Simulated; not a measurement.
# The cost of calculations on Ge4S3

The system is a crystal of composition Ge4S3. A run at the r²SCAN level (7 atoms, 12×12×12 k mesh) finished in 2.0 min, on 1 thread of an Intel Xeon Platinum 8259CL (Cascade Lake). Every run below took under five minutes.

Cell: 7 atoms, space group R-3m, edges of 11.990 Å, angles of 17.7°, 19.94 Å³ per atom. Single points with forces and stress, computed with an electronic-structure code. Settings: a 12×12×12 k mesh; no spin polarisation. Each one ran with 1 thread of an Intel Xeon Platinum 8259CL (Cascade Lake).

| Method | Basis | Gap (eV) | Pressure (GPa) | Largest force (eV/Å) | Wall time | Notes |
| --- | --- | --- | --- | --- | --- | --- |
| PBE | PAW, 420 eV | none | 0.0 | 0.001 | 4.8 min | also bands on a path, DOS, Bader charges, populations and fields on a grid |
| r²SCAN | PAW, 500 eV | none | −1.7 | 0.086 | 2.0 min |  |

No ratio is drawn from the two times, since the runs differ in settings.

The r²SCAN run was launched with `dft run input.yaml --threads 1 --pin off --max-ram 2560MiB --backend cpu --events-out ev --progress --plain --runs-dir out`.

Each time is the wall time of a single run on a shared host, where other jobs can slow it. The program was a development build of December 2026, and later builds may differ in speed. The results hold for the settings shown, and need not be converged.
